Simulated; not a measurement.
# C3H4Na at 2 levels of theory: results, times and hardware

C3H4Na has 8 atoms, and is taken here with a charge of +1 and with spin multiplicity 1. A run at the r²SCAN-D4/def2-SVP level (77 basis functions) finished in 2.0 s, on 1 thread of an Arm Neoverse V1. Every run below took under ten seconds.

Neighbour distances: Na–C 2.48 Å, C–C 1.21 to 1.44 Å, C–H 1.06 to 1.09 Å. Single points, run with an electronic-structure code. Hardware for each run: 1 thread of an Arm Neoverse V1.

| Method | Basis | Energy (hartree) | Wall time | Notes |
| --- | --- | --- | --- | --- |
| r²SCAN-D4 | def2-SVP (77 functions) | −278.51220 | 2.0 s | no search from other starts |
| HF | STO-3G (28 functions) | −274.25034 | 0.14 s |  |

No cost ratio is given, since the runs differ in settings.

The r²SCAN-D4/def2-SVP run was launched with `dft run input.yaml --threads 1 --pin off --max-ram 2610MiB --events-out events.jsonl --progress --plain --runs-dir runs`.

Times are wall-clock times, each measured once on a host shared with other jobs, which makes it rough. The times of the program are those of a development build of December 2026. Unless noted, its times include a search for a lower state from other starts. Results belong to these settings; their convergence is not shown here.
